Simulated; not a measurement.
# What PBE and RPA@PBE cost for Pd4

Pd4 has 4 atoms, and is taken here as neutral and with spin multiplicity 3, which need not be its ground state. A run at the RPA@PBE/def2-TZVP level (160 basis functions) finished in 14 s, on 4 threads of an Arm Neoverse V1, building on an earlier run.

Neighbour distances: Pd–Pd 2.54 to 2.60 Å. Single points, computed with an electronic-structure code. Settings: def2-TZVP (160 functions); unrestricted; no search from other starts; core potential; started from an earlier run. Hardware for each run: 4 threads of an Arm Neoverse V1.

| Method | Energy (hartree) | Correlation energy (hartree) | Wall time | Notes |
| --- | --- | --- | --- | --- |
| LDA | −510.84548 | – | 3.3 s |  |
| PBE-D4 | −511.79731 | – | 7.5 s |  |
| B97M-V | −511.64311 | – | 79 s |  |
| r²SCAN-D4 | −511.87136 | – | 38 s |  |
| HF | −508.14837 | – | 14 s |  |
| B3LYP-D4 | −511.86495 | – | 23 s |  |
| PBE0-D4 | −511.63299 | – | 22 s |  |
| r²SCAN0-D4 | −511.64751 | – | 45 s |  |
| MP2 | −510.11006 | −1.96168 | 15 s | no frozen orbitals |
| RPA@PBE | −510.65393 | −2.67808 | 14 s | no frozen orbitals |

No ratio to PBE-D4 is drawn for the higher levels, because of a start from an earlier run. ⟨S²⟩ of the unrestricted determinant reaches 2.37, against 2.00 for a pure spin state.

The RPA@PBE run was launched with `dft run in.yaml --threads 4 --pin off --events-out ev --progress --plain --max-ram 3916MiB`.

Each time is the wall time of a single run on a host shared with other jobs, which makes it rough. The times of the program are those of a development build of December 2026. The results hold for the settings shown, and need not be converged.
